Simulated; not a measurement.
# How long does CCSD(T) take for CH6N2Si?

CH6N2Si (SMILES N[SiH]1CN1) has 10 atoms, and is taken here as neutral and with spin multiplicity 1. A run at the CCSD(T)/def2-TZVPP level (219 basis functions) finished in 29 s, on 2 threads of an Intel Xeon 6975P-C (Granite Rapids). Every run below took under a minute.

Neighbour distances include: Si–N 1.69 Å, Si–C 1.83 Å, C–N 1.51 Å, Si–H 1.48 Å. Single points, run with an electronic-structure code. Hardware for each run: 2 threads of an Intel Xeon 6975P-C (Granite Rapids).

| Method | Basis | Energy (hartree) | Correlation energy (hartree) | HOMO–LUMO gap (eV) | Dipole (D) | Wall time | Notes |
| --- | --- | --- | --- | --- | --- | --- | --- |
| LDA | def2-TZVPP (219 functions) | −438.34678 | – | 5.27 | – | 0.90 s |  |
| revPBE-D4 | def2-TZVPP (219 functions) | −440.70044 | – | 5.24 | – | 1.4 s |  |
| B97M-V | def2-TZVPP (219 functions) | −440.69586 | – | 5.76 | – | 4.8 s |  |
| r²SCAN-D4 | def2-TZVPP (219 functions) | −440.67671 | – | 5.99 | 1.18 | 2.8 s | also forces |
| HSE06-D4 | def2-TZVPP (219 functions) | −440.47917 | – | 6.59 | – | 2.1 s |  |
| PBE0-D4 | def2-TZVPP (219 functions) | −440.49427 | – | 7.36 | – | 1.9 s |  |
| r²SCAN0-D4 | def2-TZVPP (219 functions) | −440.65467 | – | 7.87 | – | 2.8 s |  |
| PBE-QIDH | def2-TZVPP (219 functions) | −440.38284 | – | – | – | 3.4 s | 8 frozen orbitals |
| MP2 | def2-QZVPP (421 functions) | −440.04442 | −0.76307 | – | – | 14 s | 8 frozen orbitals |
| RPA@PBE | def2-TZVPP (219 functions) | −440.38654 | −1.16757 | – | – | 3.5 s | 8 frozen orbitals |
| CCSD(T) | def2-TZVPP (219 functions) | −440.03911 | −0.77486 | – | – | 29 s | 8 frozen orbitals |

At the same numerical settings on the same kind of machine, PBE-QIDH/def2-TZVPP took about 2.4 times as long as revPBE-D4/def2-TZVPP, RPA@PBE/def2-TZVPP about 2.5 times and CCSD(T)/def2-TZVPP about 20 times. No ratio to revPBE-D4/def2-TZVPP is drawn for r²SCAN-D4/def2-TZVPP or MP2/def2-QZVPP, since the runs differ in settings.

The CCSD(T)/def2-TZVPP run was launched with `dft run in.yaml --threads 2 --pin off --events-out ev --progress --plain --max-ram 4352MiB`.

Times are wall-clock times, each measured once on a host shared with other jobs, which makes it rough. The program was a development build of December 2026, and later builds may differ in speed. Unless noted, its times include a search for a lower state from other starts. The results hold for the settings shown, and need not be converged.
